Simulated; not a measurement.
# What PBE and CCSD(T) cost for MgGaH2F

MgGaH2F (SMILES [F][GaH][MgH]) has 5 atoms, and is taken here as neutral and with spin multiplicity 1. A run at the CCSD(T)/def2-TZVPP level (139 basis functions) finished in 22 s, on 2 threads of an Arm Neoverse V2.

Neighbour distances: Mg–Ga 2.65 Å, Ga–F 1.79 Å, Ga–H 1.59 Å, Mg–H 1.70 Å. Single points, run with an electronic-structure code. Settings: def2-TZVPP (139 functions). Hardware for each run: 2 threads of an Arm Neoverse V2.

| Method | Energy (hartree) | Correlation energy (hartree) | HOMO–LUMO gap (eV) | Wall time | Notes |
| --- | --- | --- | --- | --- | --- |
| PBE-D4 | −2225.53219 | – | – | 1.1 s |  |
| r²SCAN-D4 | −2225.96363 | – | – | 2.5 s |  |
| B3LYP-D4 | −2226.12692 | – | – | 1.5 s |  |
| PBE0-D4 | −2225.58836 | – | 4.52 | 1.3 s |  |
| ωB97M-V | −2225.89760 | – | – | 6.0 s |  |
| CCSD(T) | −2224.24466 | −0.71294 | – | 22 s | 11 frozen orbitals |

On like hardware and at like settings, r²SCAN-D4 took about 2.2 times as long as PBE-D4, ωB97M-V about 5.5 times and CCSD(T) about 20 times.

Neighbour distances at the start: Mg–Ga 2.65 Å, Ga–F 1.80 Å, Ga–H 1.60 Å, Mg–H 1.72 Å. Geometry optimisations, run with an electronic-structure code. Settings: def2-TZVP (123 functions).

| Method | Energy (hartree) | Correlation energy (hartree) | Dipole (D) | Wall time | Hardware |
| --- | --- | --- | --- | --- | --- |
| PBE0-D4 | −2225.58802 | – | 2.54 | 48 s | 1 thread, Arm Neoverse N1 |
| MP2 | −2224.20190 | −0.67079 | – | 47 s | 1 thread, Arm Neoverse V1 |

No ratio is drawn from the two times, since the runs differ in hardware.

The CCSD(T)/def2-TZVPP run was launched with `dft run in.yaml --threads 2 --pin off --events-out ev --progress --plain --max-ram 4352MiB`.

Times are wall-clock times, each measured once on a host shared with other jobs, which makes it rough. The times of the program are those of a development build of December 2026. Unless noted, its times include a search for a lower state from other starts. The results hold for the settings shown, and need not be converged.
